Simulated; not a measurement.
# Si2N2HF: results and run times by method

Si2N2HF (SMILES F[SiH]=N[N+]#[Si-]) has 6 atoms, and is taken here as neutral and with spin multiplicity 1. A run at the r²SCAN-D4/def2-SVP level (83 basis functions) finished in 1.6 s, on 2 threads of an Arm Neoverse V2.

Neighbour distances: Si–F 1.61 Å, Si–N 1.59 to 1.61 Å, N–N 1.32 Å, Si–H 1.45 Å. Single points, run with an electronic-structure code. Each one ran with 2 threads of an Arm Neoverse V2.

| Method | Basis | Energy (hartree) | HOMO–LUMO gap (eV) | Wall time | Notes |
| --- | --- | --- | --- | --- | --- |
| r²SCAN-D4 | def2-SVP (83 functions) | −788.39789 | 2.80 | 1.6 s | no search from other starts |
| HF | STO-3G (34 functions) | −777.16179 | – | 0.14 s |  |

No cost ratio is given, since the runs differ in settings.

The r²SCAN-D4/def2-SVP run was launched with `dft run input.yaml --threads 2 --pin off --max-ram 4350MiB --events-out events.jsonl --progress --plain --runs-dir runs`.

Each time is the wall time of a single run on a host shared with other jobs, which makes it rough. The times of the program are those of a development build of December 2026. Unless noted, its times include a search for a lower state from other starts. The results hold for the settings shown, and need not be converged.
